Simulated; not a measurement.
# What HSE06 and PBE0 cost for AlSiNH5Cl

AlSiNH5Cl has 9 atoms, and is taken here with a charge of +1 and with spin multiplicity 2. A run at the PBE0/def2-TZVPD level (214 basis functions) needed 32 s, on 1 thread of an Arm Neoverse V2. Every run below took under a minute.

Neighbour distances include: Al–Cl 2.11 Å, Si–N 1.74 Å, Al–N 1.78 Å, Si–H 1.49 to 1.50 Å. Single point, computed with an electronic-structure code. Settings: def2-TZVPD (214 functions); unrestricted. PBE0 took 32 s on 1 thread of an Arm Neoverse V2. Result: energy −1049.23999 hartree.

Another geometry was used too. Neighbour distances include: Al–Cl 2.09 Å, Si–N 1.73 Å, Al–N 1.77 Å, Si–H 1.48 to 1.49 Å. Single point with forces, computed with an electronic-structure code. Settings: pcseg-2 (202 functions); unrestricted; density fitting. HSE06-D3(BJ)-ATM took 49 s on 2 threads of an Arm Neoverse V1. Result: energy −1049.23550 hartree.

The PBE0/def2-TZVPD run was launched with `dft run input.yaml --threads 1 --pin off --max-ram 2610MiB --events-out events.jsonl --progress --plain --runs-dir runs`.

Times are wall-clock times, each measured once on a shared host, where other jobs can slow it. The program was a development build of December 2026, and later builds may differ in speed. Unless noted, its times include a search for a lower state from other starts. The results hold for the settings shown, and need not be converged.
